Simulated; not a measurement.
# Li2Cl: results and run times by method

Li2Cl has 3 atoms, and is taken here as neutral and with spin multiplicity 2. A run at the PBE0-D4/def2-SVPD level (51 basis functions) needed 7.7 s, on 1 thread of an Arm Neoverse V1.

Neighbour distances: Li–Li 2.10 Å. No bond of normal length joins Cl and Li2, which come within 3.84 Å. Single point with forces, computed with an electronic-structure code. Settings: def2-SVPD (51 functions); unrestricted. PBE0-D4 took 7.7 s on 1 thread of an Arm Neoverse V1. Result: energy −474.84274 hartree, dipole 18.67 D.

Another geometry was used too. Neighbour distances: Li–Li 2.16 Å. No bond of normal length joins Li2 and Cl, which come within 3.84 Å. Single point with forces, computed with an electronic-structure code. Settings: def2-SVPD (51 functions); unrestricted. PBE-D4 took 10 s on 1 thread of an Arm Neoverse V2. Result: energy −474.80878 hartree, dipole 14.02 D.

The PBE0-D4 run was launched with `dft run input.yaml --threads 1 --pin off --max-ram 2560MiB --backend cpu --events-out ev --progress --plain --runs-dir out`.

Times are wall-clock times, each measured once on a host shared with other jobs, which makes it rough. The times of the program are those of a development build of December 2026. Unless noted, its times include a search for a lower state from other starts. The results hold for the settings shown, and need not be converged.
